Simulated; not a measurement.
# How long does CCSD(T) take for MoH3O4?

MoH3O4 has 8 atoms, and is taken here as neutral and with spin multiplicity 2. A run at the CCSD(T)/def2-SVP level (102 basis functions) needed 57 s, on 4 threads of an Arm Neoverse V1, building on an earlier run. Every run below took under a minute.

Neighbour distances: Mo–O 1.68 to 1.89 Å, O–H 0.97 Å. Single points, run with an electronic-structure code. Settings: unrestricted; no search from other starts; core potential. Hardware for each run: 4 threads of an Arm Neoverse V1.

| Method | Basis | Energy (hartree) | Correlation energy (hartree) | Dipole (D) | Wall time | Notes |
| --- | --- | --- | --- | --- | --- | --- |
| PBE-D4 | def2-TZVP (182 functions) | −370.93598 | – | – | 3.0 s | started from an earlier run |
| r²SCAN-D4 | def2-TZVP (182 functions) | −371.09876 | – | – | 6.5 s | started from an earlier run |
| HF | def2-SVP (102 functions) | −368.54768 | – | 1.69 | 1.2 s | also forces |
| BHLYP-D4 | def2-TZVP (182 functions) | −370.90165 | – | – | 5.0 s | started from an earlier run |
| r²SCANh-D4 | def2-TZVP (182 functions) | −371.04658 | – | – | 7.5 s | started from an earlier run |
| ωB97X-V | def2-TZVP (182 functions) | −371.03154 | – | – | 12 s | started from an earlier run |
| MP2 | def2-TZVP (182 functions) | −370.39021 | −1.43654 | – | 3.7 s | 4 frozen orbitals; started from an earlier run |
| RPA@PBE | def2-TZVP (182 functions) | −370.92655 | −2.07703 | – | 7.0 s | 4 frozen orbitals; started from an earlier run |
| CCSD(T) | def2-SVP (102 functions) | −369.71165 | −1.16398 | – | 57 s | 4 frozen orbitals; started from an earlier run |

No ratio to PBE-D4/def2-TZVP is drawn for the higher levels, because of different settings or a start from an earlier run.

The CCSD(T)/def2-SVP run was launched with `dft run in.yaml --threads 4 --pin off --events-out ev --progress --plain --max-ram 4787MiB`.

Times are wall-clock times, each measured once on a shared host, where other jobs can slow it. The times of the program are those of a development build of December 2026. The results hold for the settings shown, and need not be converged.
